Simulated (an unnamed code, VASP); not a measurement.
# The cost of calculations on Sr2Ti2Ga3As3O6

The system is an interface cell of composition Sr2Ti2Ga3As3O6. A relaxation of the atoms and part of the cell at the r²SCAN level (16 atoms, 7×7×2 k mesh) finished in 2.6 min in the unnamed code, on 8 threads of an Intel Xeon 6975P-C (Granite Rapids).

Starting cell: 16 atoms, edges of 4.007, 4.007 and 18.259 Å, angles of 90°. Relaxation of the atoms and part of the cell, computed with the unnamed code. Further output: populations. Settings: plane waves to 500 eV with PAW; a 7×7×2 k mesh; no spin polarisation. r²SCAN took 2.6 min on 8 threads of an Intel Xeon 6975P-C (Granite Rapids). Result: no gap.

Another structure of this composition: 16 atoms, edges of 4.001, 4.001 and 18.285 Å, angles of 90°. Single point with forces and stress, computed with VASP 6.6.1. Settings: plane waves to 520 eV with PAW (As, Ga_d, O, Sr_sv, Ti_sv); a 9×9×2 k mesh; no spin polarisation; PBEsol. Result: no gap, largest force 0.118 eV/Å.

The r²SCAN run was launched with `dft run input.yaml --threads 8 --pin off --max-ram 20480MiB --backend cpu --events-out ev --progress --plain --runs-dir out`.

Each time is the wall time of a single run on a shared host, where other jobs can slow it. The unnamed code was a development build of December 2026, and later builds may differ in speed. Results belong to these settings; their convergence is not shown here.
